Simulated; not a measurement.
# CHNaO: results and run times by method

CHNaO has 4 atoms, and is taken here as neutral and with spin multiplicity 3, which need not be its ground state. A run at the PBE0/def2-TZVPD level (121 basis functions) needed 17 s, on 1 thread of an Arm Neoverse V1. Every run below took under a minute.

Neighbour distances: Na–O 2.54 Å, C–O 1.14 Å, Na–H 1.91 Å. Single point, computed with an electronic-structure code. Settings: def2-TZVPD (121 functions); unrestricted. PBE0 took 17 s on 1 thread of an Arm Neoverse V1. Result: energy −275.87162 hartree.

Another geometry was used too. Neighbour distances: Na–O 2.46 Å, C–O 1.12 Å, Na–H 1.57 Å. Single point, run with an electronic-structure code. Settings: def2-SVP (48 functions); unrestricted; no search from other starts. r²SCAN-D4 took 1.4 s on 1 thread of an Intel Xeon 6975P-C (Granite Rapids). Result: energy −275.79176 hartree.

The PBE0/def2-TZVPD run was launched with `dft run input.yaml --threads 1 --pin off --max-ram 2610MiB --events-out events.jsonl --progress --plain --runs-dir runs`.

Each time is the wall time of a single run on a host shared with other jobs, which makes it rough. The program was a development build of December 2026, and later builds may differ in speed. Unless noted, its times include a search for a lower state from other starts. Results belong to these settings; their convergence is not shown here.
